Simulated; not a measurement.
Timings for GeSiH4: PBE, CCSDT(Q) and more

GeSiH4 has 6 atoms, and is taken here with a charge of +1 and with spin multiplicity 4, which need not be its ground state. A run at the CCSDT(Q)/cc-pVDZ level (65 basis functions) needed 44 s, on 1 thread of an Arm Neoverse V2.

Neighbour distances: Ge–Si 2.37 Å, Ge–H 1.55 Å, Si–H 1.48 to 1.49 Å. Single points, run with an electronic-structure code. Settings: cc-pVDZ (65 functions); unrestricted. Each run used 1 thread of an Arm Neoverse V2.

Method    Energy (hartree)  Correlation energy (hartree)  Wall time  Notes
PBE       −2367.91488       –                             9.0 s
revPBE    −2368.17502       –                             8.5 s
B97M-V    −2367.90869       –                             39 s
r²SCAN    −2368.34900       –                             23 s       also forces
HF        −2366.16814       –                             1.7 s
B3LYP     −2368.45353       –                             4.2 s
PBE0      −2368.00031       –                             4.6 s      also forces
ωB97M-V   −2368.22864       –                             19 s       also forces
B2PLYP    −2367.83239       –                             3.6 s      19 frozen orbitals
MP2       −2366.33285       −0.16470                      2.6 s      14 frozen orbitals
RPA@PBE   −2366.47299       −0.34087                      11 s       19 frozen orbitals
CCSD(T)   −2366.36208       −0.19393                      10 s       19 frozen orbitals; also forces
CCSDT(Q)  −2366.36356       −0.19541                      44 s       19 frozen orbitals

No ratio to PBE is drawn for the higher levels, because of different settings or searches for a lower state. CCSDT(Q) lies 1.48 millihartree below CCSD(T).

The CCSDT(Q) run was launched with:
    dft run in.yaml --threads 1 --pin off --events-out ev --progress --plain --max-ram 2393MiB

Each time is the wall time of a single run on a shared host, where other jobs can slow it. The times of the program are those of a development build of December 2026. Unless noted, its times include a search for a lower state from other starts. Results belong to these settings; their convergence is not shown here.
